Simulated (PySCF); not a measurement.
# How long does B3LYP take for LuN8H24?

LuN8H24 has 33 atoms, and is taken here with a charge of +3 and with spin multiplicity 1. A run at the B3LYP level (265 basis functions) finished in 26 s in PySCF, on 8 threads of an Arm Neoverse V1, building on an earlier run.

Neighbour distances: Lu–N 2.57 Å, N–H 1.04 Å. Single points with forces, run with PySCF 2.14.0. Settings: Lu lcecp-1-SVP with ECP60, N def2-SVP, H def2-SVP (265 functions); density fitting; 14 f electrons in the core, outside the multiplicity; started from an earlier run. Each run used 8 threads of an Arm Neoverse V1.
- PBE: 22 s; energy −490.90122 hartree, HOMO–LUMO gap 6.87 eV
- revPBE: 22 s; energy −491.35295 hartree, HOMO–LUMO gap 6.98 eV
- HF: 13 s; energy −488.22807 hartree, HOMO–LUMO gap 16.21 eV
- B3LYP: 26 s; energy −491.50309 hartree, HOMO–LUMO gap 8.79 eV

No ratio to PBE is drawn for B3LYP, because of a start from an earlier run.

The B3LYP run was launched with `OMP_NUM_THREADS=8 python run.py`.

Times are wall-clock times, each measured once on a shared host, where other jobs can slow it. Results belong to these settings; their convergence is not shown here.
